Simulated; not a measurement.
# AlSiH2F2: results and run times by method

AlSiH2F2 (SMILES [F][AlH2-][Si]F) has 6 atoms, and is taken here with a charge of −1 and with spin multiplicity 1. A run at the r²SCAN-D4/def2-SVPD level (110 basis functions) finished in 0.96 s, on 2 threads of an Intel Xeon 6975P-C (Granite Rapids). Every run below took under ten seconds.

Neighbour distances: Al–Si 2.39 Å, Si–F 1.75 Å, Al–F 1.70 Å, Al–H 1.62 to 1.66 Å. Single points, computed with an electronic-structure code. Each run used 2 threads of an Intel Xeon 6975P-C (Granite Rapids).
- r²SCAN-D4 (def2-SVPD, 110 functions; no search from other starts): 0.96 s; energy −732.47404 hartree, HOMO–LUMO gap 0.98 eV
- HF (STO-3G, 30 functions): 0.08 s; energy −721.66127 hartree

No ratio is drawn from the two times, since the runs differ in settings.

The r²SCAN-D4/def2-SVPD run was launched with `dft run input.yaml --threads 2 --pin off --max-ram 4350MiB --events-out events.jsonl --progress --plain --runs-dir runs`.

Times are wall-clock times, each measured once on a host shared with other jobs, which makes it rough. The times of the program are those of a development build of December 2026. Unless noted, its times include a search for a lower state from other starts. Results belong to these settings; their convergence is not shown here.
